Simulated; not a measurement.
# Timings for C2H10AlGeN: r²SCAN, CCSD(T) and more

C2H10AlGeN has 15 atoms, and is taken here as neutral and with spin multiplicity 1. A run at the CCSD(T)/def2-SVP level (142 basis functions) took 48 s, on 2 threads of an Arm Neoverse V1. Every run below took under a minute.

Neighbour distances include: Al–Ge 2.48 Å, Al–N 2.04 Å, Al–C 1.97 Å, C–N 1.53 Å. Single points, computed with an electronic-structure code. Each one ran with 2 threads of an Arm Neoverse V1.
- MP2 (def2-TZVPP, 323 functions; 17 frozen orbitals): 16 s; energy −2454.27593 hartree, correlation energy −0.91922 hartree
- CCSD(T) (def2-SVP, 142 functions; 17 frozen orbitals): 48 s; energy −2453.70585 hartree, correlation energy −0.85005 hartree

No cost ratio is given, since the runs differ in settings.

Another geometry was used too. Neighbour distances include: Al–Ge 2.44 Å, Al–N 2.04 Å, Al–C 1.98 to 1.99 Å, C–N 1.53 Å. Single point, run with an electronic-structure code. Settings: def2-SVP (142 functions); no search from other starts. r²SCAN-D4 took 3.6 s on 2 threads of an Arm Neoverse V1. Result: energy −2455.86233 hartree, HOMO–LUMO gap 5.48 eV.

The CCSD(T)/def2-SVP run was launched with `dft run input.yaml --threads 2 --pin off --max-ram 5220MiB --events-out events.jsonl --progress --plain --runs-dir runs`.

Times are wall-clock times, each measured once on a shared host, where other jobs can slow it. The program was a development build of December 2026, and later builds may differ in speed. Unless noted, its times include a search for a lower state from other starts. Results belong to these settings; their convergence is not shown here.
